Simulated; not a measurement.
# C2H3MgNaO: results and run times by method

C2H3MgNaO (SMILES C=C[O][Mg][Na]) has 8 atoms, and is taken here as neutral and with spin multiplicity 1. A run at the CCSD(T)/def2-SVP level (90 basis functions) took 27 s, on 1 thread of an Intel Xeon at 2.5 GHz (Skylake/Cascade Lake). Every run below took under a minute.

Neighbour distances include: Na–Mg 2.94 Å, Mg–O 1.85 Å, C–O 1.34 Å, C–C 1.36 Å. Single points, computed with an electronic-structure code. Each one ran with 1 thread of an Intel Xeon at 2.5 GHz (Skylake/Cascade Lake).

| Method | Basis | Energy (hartree) | Correlation energy (hartree) | HOMO–LUMO gap (eV) | Dipole (D) | Wall time | Notes |
| --- | --- | --- | --- | --- | --- | --- | --- |
| PBE0 | def2-TZVPD (211 functions) | −515.31004 | – | 3.42 | 9.14 | 23 s | also forces |
| MP2 | def2-TZVPP (199 functions) | −514.81647 | −0.92645 | – | – | 16 s | 5 frozen orbitals |
| CCSD(T) | def2-SVP (90 functions) | −514.12651 | −0.54149 | – | – | 27 s | 5 frozen orbitals |

No ratio to PBE0/def2-TZVPD is drawn for MP2/def2-TZVPP or CCSD(T)/def2-SVP, since the runs differ in settings.

Another geometry was used too. Neighbour distances include: Na–Mg 2.66 Å, Mg–O 1.74 Å, C–O 1.31 Å, C–C 1.33 Å. Single point, computed with an electronic-structure code. Settings: def2-SVP (90 functions); no search from other starts. r²SCAN-D4 took 6.0 s on 1 thread of an Intel Xeon at 2.5 GHz (Skylake/Cascade Lake). Result: energy −515.23517 hartree.

The CCSD(T)/def2-SVP run was launched with `dft run input.yaml --threads 1 --pin off --max-ram 2610MiB --events-out events.jsonl --progress --plain --runs-dir runs`.

Times are wall-clock times, each measured once on a shared host, where other jobs can slow it. The times of the program are those of a development build of December 2026. Unless noted, its times include a search for a lower state from other starts. The results hold for the settings shown, and need not be converged.
